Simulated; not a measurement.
# Cu3Zn: results and run times by method

Cu3Zn has 4 atoms, and is taken here as neutral and with spin multiplicity 4, which need not be its ground state. A run at the CCSD(T)/def2-SVP level (124 basis functions) needed 35 s, on 4 threads of an Intel Xeon at 2.7 GHz, building on an earlier run. Every run below took under a minute.

Neighbour distances: Cu–Zn 2.43 Å, Cu–Cu 2.44 to 2.45 Å. Single points, computed with an electronic-structure code. Settings: unrestricted; no search from other starts; started from an earlier run. Each one ran with 4 threads of an Intel Xeon at 2.7 GHz.

| Method | Basis | Energy (hartree) | Correlation energy (hartree) | Wall time | Notes |
| --- | --- | --- | --- | --- | --- |
| LDA | def2-TZVP (183 functions) | −6689.83367 | – | 2.9 s |  |
| PBE-D4 | def2-TZVP (183 functions) | −6700.00423 | – | 4.2 s |  |
| r²SCAN-D4 | def2-TZVP (183 functions) | −6700.93148 | – | 9.1 s |  |
| HF | def2-TZVP (183 functions) | −6694.57251 | – | 8.0 s |  |
| LC-ωPBE | def2-TZVP (183 functions) | −6700.07516 | – | 6.5 s |  |
| PBE0-D4 | def2-TZVP (183 functions) | −6699.98917 | – | 9.5 s |  |
| ωB97X-V | def2-TZVP (183 functions) | −6700.28046 | – | 18 s |  |
| B2PLYP | def2-TZVP (183 functions) | −6699.75022 | – | 13 s | 36 frozen orbitals |
| MP2 | def2-TZVP (183 functions) | −6696.28944 | −1.71693 | 10 s | 36 frozen orbitals |
| CCSD(T) | def2-SVP (124 functions) | −6694.81002 | −1.17374 | 35 s | 36 frozen orbitals |

No ratio to PBE-D4/def2-TZVP is drawn for the higher levels, because of different settings or a start from an earlier run.

The CCSD(T)/def2-SVP run was launched with `dft run in.yaml --threads 4 --pin off --events-out ev --progress --plain --max-ram 8704MiB`.

Times are wall-clock times, each measured once on a shared host, where other jobs can slow it. The program was a development build of December 2026, and later builds may differ in speed. The results hold for the settings shown, and need not be converged.
